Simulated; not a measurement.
CH6Si2 at 6 levels of theory: results, times and hardware

CH6Si2 has 9 atoms, and is taken here as neutral and with spin multiplicity 1. A run at the CCSD(T)/def2-TZVPP level (199 basis functions) needed 43 s, on 2 threads of an Arm Neoverse V1. Every run below took under a minute.

Neighbour distances: Si–Si 2.29 Å, Si–C 1.92 Å, Si–H 1.49 to 1.53 Å, C–H 1.09 to 1.12 Å. Single points, run with an electronic-structure code. Settings: def2-TZVPP (199 functions). Hardware for each run: 2 threads of an Arm Neoverse V1.

Method     Energy (hartree)  Correlation energy (hartree)  HOMO–LUMO gap (eV)  Wall time  Notes
PBE-D4     −620.30753        –                             –                   2.4 s
r²SCAN-D4  −620.57944        –                             –                   5.5 s
B3LYP-D4   −620.72050        –                             –                   2.9 s
PBE0-D4    −620.37045        –                             4.47                3.1 s
ωB97M-V    −620.58450        –                             –                   11 s
CCSD(T)    −619.67270        −0.49279                      –                   43 s       11 frozen orbitals

At the same numerical settings on the same kind of machine, r²SCAN-D4 took about 2.3 times as long as PBE-D4, ωB97M-V about 4.4 times and CCSD(T) about 18 times.

The CCSD(T) run was launched with:
    dft run in.yaml --threads 2 --pin off --events-out ev --progress --plain --max-ram 4352MiB

Times are wall-clock times, each measured once on a host shared with other jobs, which makes it rough. The program was a development build of December 2026, and later builds may differ in speed. Unless noted, its times include a search for a lower state from other starts. The results hold for the settings shown, and need not be converged.
